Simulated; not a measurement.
# How long does PBE0 take for Al8Sb7I3?

Al8Sb7I3 has 18 atoms, and is taken here with a charge of −1 and with spin multiplicity 2. A run at the PBE0-D4/def2-TZVP level (796 basis functions) needed 17 s, on one NVIDIA H100 GPU and 2 threads of an AMD EPYC 7R13 (Zen 3). Every run below took under a minute.

Neighbour distances: Sb–Sb 2.94 Å, Al–I 2.51 to 2.53 Å, Al–Sb 2.58 to 2.93 Å, Al–Al 2.76 to 2.97 Å. Single points, run with an electronic-structure code. Settings: def2-TZVP (796 functions); unrestricted; no search from other starts; density fitting; core potential. Each one ran with one NVIDIA H100 GPU and 2 threads of an AMD EPYC 7R13 (Zen 3).
- PBE-D4 (started from an earlier run): 14 s; energy −4514.31887 hartree
- HF (started from an earlier run): 12 s; energy −4500.94298 hartree
- PBE0-D4: 17 s; energy −4514.63864 hartree

No ratio to PBE-D4 is drawn for PBE0-D4, since the runs differ in settings.

The PBE0-D4 run was launched with `dft run in.yaml --threads 2 --pin off --events-out ev --progress --plain --max-ram 32768MiB --backend cuda --devices 0, --max-vram 18GiB`.

Each time is the wall time of a single run on a host shared with other jobs, which makes it rough. Other jobs may have used the GPU too. The program was a development build of December 2026, and later builds may differ in speed. The results hold for the settings shown, and need not be converged.
